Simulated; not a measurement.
AsHSe: results and run times by method

AsHSe has 3 atoms, and is taken here as neutral and with spin multiplicity 5, which need not be its ground state. A run at the CCSD(T)/def2-QZVPP level (208 basis functions) took 23 min, on 1 thread of an Intel Xeon Platinum 8375C (Ice Lake).

Neighbour distances: As–Se 2.34 Å, Se–H 1.47 Å. Single points, computed with an electronic-structure code.

Method   Basis                       Energy (hartree)  Correlation energy (hartree)  Wall time  Hardware                                            Notes
BLYP     def2-QZVPP (208 functions)  −4638.02840       –                             26 s       1 thread, Intel Xeon Platinum 8375C (Ice Lake)      unrestricted
PBE      def2-QZVPP (208 functions)  −4637.24770       –                             25 s       1 thread, Intel Xeon Platinum 8375C (Ice Lake)      unrestricted
B97M-V   def2-QZVPP (208 functions)  −4637.07720       –                             83 s       1 thread, Intel Xeon Platinum 8375C (Ice Lake)      unrestricted
r²SCAN   def2-QZVPP (208 functions)  −4637.91910       –                             49 s       1 thread, Intel Xeon Platinum 8375C (Ice Lake)      unrestricted
HF       def2-QZVPP (208 functions)  −4634.57845       –                             51 s       1 thread, Intel Xeon Platinum 8375C (Ice Lake)      unrestricted
B3LYP    def2-QZVPP (208 functions)  −4638.01591       –                             50 s       1 thread, Intel Xeon Platinum 8375C (Ice Lake)      unrestricted
PBE0     def2-QZVPP (208 functions)  −4637.38563       –                             28 s       1 thread, Intel Xeon Platinum 8375C (Ice Lake)      unrestricted
ωB97M-V  def2-QZVPP (208 functions)  −4637.67043       –                             92 s       1 thread, Intel Xeon Platinum 8375C (Ice Lake)      unrestricted
B2PLYP   def2-QZVPP (208 functions)  −4637.10916       –                             32 s       1 thread, Intel Xeon Platinum 8375C (Ice Lake)      28 frozen orbitals; unrestricted
CCSD(T)  def2-TZVPP (110 functions)  −4634.75278       −0.27690                      7.5 s      1 × NVIDIA H100 + 2 threads, AMD EPYC 7R13 (Zen 3)  28 frozen orbitals; restricted open-shell
CCSD(T)  def2-QZVPP (208 functions)  −4634.86600       −0.29590                      23 min     1 thread, Intel Xeon Platinum 8375C (Ice Lake)      28 frozen orbitals; restricted open-shell

No ratio to PBE/def2-QZVPP is drawn for the higher levels, because of different hardware or settings or searches for a lower state.

The CCSD(T)/def2-QZVPP run was launched with:
    dft run in.yaml --threads 1 --pin off --events-out ev --progress --plain --max-ram 2393MiB

Times are wall-clock times, each measured once on a host shared with other jobs, which makes it rough. Other jobs may have used the GPU too. The times of the program are those of a development build of December 2026. Unless noted, its times include a search for a lower state from other starts. The results hold for the settings shown, and need not be converged.
